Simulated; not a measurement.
# How long does r²SCAN take for LiBe2Ir?

The system is a crystal of composition LiBe2Ir. A relaxation of cell and atoms at the r²SCAN level (4 atoms, 14×14×14 k mesh) finished in 23 s, on 1 thread of an Arm Neoverse V2. Every run below took under a minute.

Starting cell: 4 atoms, space group Fm-3m, edges of 3.872 Å, angles of 60°, 10.27 Å³ per atom. Relaxations of cell and atoms, run with an electronic-structure code. Settings: a 14×14×14 k mesh; no spin polarisation.

| Method | Basis | Relaxed volume (Å³/atom) | Gap (eV) | Wall time | Hardware |
| --- | --- | --- | --- | --- | --- |
| PBE | PAW, 420 eV | 10.37 | none | 12 s | 1 thread, Arm Neoverse V1 |
| r²SCAN | PAW, 500 eV | 10.24 | none | 23 s | 1 thread, Arm Neoverse V2 |

No ratio is drawn from the two times, since the runs differ in hardware and settings.

The r²SCAN run was launched with `dft run input.yaml --threads 1 --pin off --max-ram 2560MiB --backend cpu --events-out ev --progress --plain --runs-dir out`.

Times are wall-clock times, each measured once on a shared host, where other jobs can slow it. The times of the program are those of a development build of December 2026. The results hold for the settings shown, and need not be converged.
